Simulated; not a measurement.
# Timings for Ag3Cl4: PBE, RPA@PBE and more

Ag3Cl4 has 7 atoms, and is taken here with a charge of −1 and with spin multiplicity 1. A run at the RPA@PBE/def2-TZVPD level (304 basis functions) finished in 22 s, on 4 threads of an Arm Neoverse V2, building on an earlier run. Every run below took under a minute.

Neighbour distances: Ag–Ag 2.88 to 2.93 Å, Ag–Cl 2.42 to 2.61 Å. Single points, run with an electronic-structure code. Settings: no search from other starts. Hardware for each run: 4 threads of an Arm Neoverse V2.

| Method | Basis | Energy (hartree) | Correlation energy (hartree) | HOMO–LUMO gap (eV) | Wall time | Notes |
| --- | --- | --- | --- | --- | --- | --- |
| PBE-D4 | def2-TZVPD (304 functions) | −2281.51111 | – | 2.88 | 7.5 s | core potential; started from an earlier run; also forces |
| r²SCAN-D4 | def2-TZVPD (304 functions) | −2282.25742 | – | 3.35 | 16 s | core potential; started from an earlier run |
| HF | STO-3G (117 functions) | −17258.37199 | – | 9.42 | 3.1 s |  |
| BHLYP-D4 | def2-TZVPD (304 functions) | −2281.94296 | – | 6.88 | 16 s | core potential; started from an earlier run |
| HSE06-D4 | def2-TZVPD (304 functions) | −2281.56722 | – | 4.24 | 14 s | core potential; started from an earlier run |
| PBE0-D4 | def2-TZVPD (304 functions) | −2281.60179 | – | 4.99 | 15 s | core potential; started from an earlier run |
| MP2 | def2-TZVPD (304 functions) | −2278.98715 | −2.23111 | – | 14 s | 20 frozen orbitals; core potential; started from an earlier run |
| RPA@PBE | def2-TZVPD (304 functions) | −2279.77683 | −3.15864 | – | 22 s | 20 frozen orbitals; core potential; started from an earlier run |

No ratio to PBE-D4/def2-TZVPD is drawn for the higher levels, since the runs differ in settings.

The RPA@PBE/def2-TZVPD run was launched with `dft run in.yaml --threads 4 --pin off --events-out ev --progress --plain --max-ram 4787MiB`.

Times are wall-clock times, each measured once on a host shared with other jobs, which makes it rough. The times of the program are those of a development build of December 2026. Results belong to these settings; their convergence is not shown here.
